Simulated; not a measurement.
Timings for SnCl4: PBE, CCSD(T) and more

SnCl4 has 5 atoms, and is taken here with a charge of −1 and with spin multiplicity 2. A run at the CCSD(T)/def2-SVP level (98 basis functions) needed 57 s, on 1 thread of an Arm Neoverse V1. Every run below took under a minute.

Neighbour distances: Sn–Cl 2.51 Å. Single points, run with an electronic-structure code. Settings: def2-SVP (98 functions); unrestricted; core potential. Each one ran with 1 thread of an Arm Neoverse V1.

Method   Energy (hartree)  Correlation energy (hartree)  Wall time  Notes
BLYP     −2054.70457       –                             5.7 s
PBE      −2054.02456       –                             4.8 s
r²SCAN   −2054.75383       –                             16 s
HF       −2051.00302       –                             3.9 s
B3LYP    −2054.90464       –                             9.0 s
PBE0-D4  −2054.18976       –                             9.0 s
ωB97M-V  −2054.64522       –                             36 s
B2PLYP   −2053.90354       –                             12 s       24 frozen orbitals
MP2      −2051.62222       −0.61920                      3.9 s      24 frozen orbitals
RPA@PBE  −2051.95917       −1.00898                      8.4 s      24 frozen orbitals
CCSD(T)  −2051.68799       −0.68497                      57 s       24 frozen orbitals

No ratio to PBE is drawn for the higher levels, because of different settings or searches for a lower state. MP2 gives 90 % of the correlation energy of CCSD(T).

The CCSD(T) run was launched with:
    dft run job.yaml --threads 1 --pin off --max-ram 3480MiB --events-out events.jsonl --progress --plain --runs-dir runs

Times are wall-clock times, each measured once on a host shared with other jobs, which makes it rough. The times of the program are those of a development build of December 2026. Unless noted, its times include a search for a lower state from other starts. The results hold for the settings shown, and need not be converged.
